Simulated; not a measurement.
# What HF and r²SCAN cost for CHClGeLi

CHClGeLi (SMILES [Cl]1->[LiH]2[Ge][C]12) has 5 atoms, and is taken here as neutral and with spin multiplicity 2. A run at the r²SCAN-D4/def2-SVP level (78 basis functions) finished in 8.1 s, on 1 thread of an Arm Neoverse V1.

Neighbour distances include: Ge–C 1.77 Å, Li–Ge 2.90 Å, C–Cl 1.65 Å, Li–Cl 2.40 Å. Single points, run with an electronic-structure code. Settings: unrestricted. Each one ran with 1 thread of an Arm Neoverse V1.

| Method | Basis | Energy (hartree) | Wall time | Notes |
| --- | --- | --- | --- | --- |
| r²SCAN-D4 | def2-SVP (78 functions) | −2582.78177 | 8.1 s | no search from other starts |
| HF | STO-3G (38 functions) | −2551.51885 | 1.3 s |  |

No cost ratio is given, since the runs differ in settings. ⟨S²⟩ of the unrestricted determinant reaches 1.17, against 0.75 for a pure spin state.

The r²SCAN-D4/def2-SVP run was launched with `dft run input.yaml --threads 1 --pin off --max-ram 2610MiB --events-out events.jsonl --progress --plain --runs-dir runs`.

Each time is the wall time of a single run on a host shared with other jobs, which makes it rough. The program was a development build of December 2026, and later builds may differ in speed. Unless noted, its times include a search for a lower state from other starts. Results belong to these settings; their convergence is not shown here.
